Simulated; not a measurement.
# What r²SCAN and CCSD(T) cost for C4H2BrFO

C4H2BrFO (SMILES Fc1cocc1Br) has 9 atoms, and is taken here as neutral and with spin multiplicity 1. A run at the CCSD(T)/def2-SVP level (126 basis functions) needed 51 s, on 2 threads of an Intel Xeon at 2.7 GHz. Every run below took under a minute.

Neighbour distances include: C–Br 1.87 Å, C–F 1.33 Å, C–O 1.36 to 1.37 Å, C–C 1.38 to 1.44 Å. Single points, run with an electronic-structure code. Each one ran with 2 threads of an Intel Xeon at 2.7 GHz.

| Method | Basis | Energy (hartree) | Correlation energy (hartree) | Wall time | Notes |
| --- | --- | --- | --- | --- | --- |
| MP2 | def2-TZVPP (262 functions) | −2900.79862 | −1.37703 | 18 s | 15 frozen orbitals |
| CCSD(T) | def2-SVP (126 functions) | −2899.88853 | −1.16900 | 51 s | 15 frozen orbitals |

No cost ratio is given, since the runs differ in settings.

Another geometry was used too. Neighbour distances include: C–Br 1.87 Å, C–F 1.33 Å, C–O 1.34 Å, C–C 1.36 to 1.42 Å. Single point, computed with an electronic-structure code. Settings: def2-SVP (126 functions); no search from other starts. r²SCAN-D4 took 3.9 s on 2 threads of an Intel Xeon at 2.7 GHz. Result: energy −2902.07114 hartree.

The CCSD(T)/def2-SVP run was launched with `dft run input.yaml --threads 2 --pin off --max-ram 4350MiB --events-out events.jsonl --progress --plain --runs-dir runs`.

Times are wall-clock times, each measured once on a host shared with other jobs, which makes it rough. The times of the program are those of a development build of December 2026. Unless noted, its times include a search for a lower state from other starts. Results belong to these settings; their convergence is not shown here.
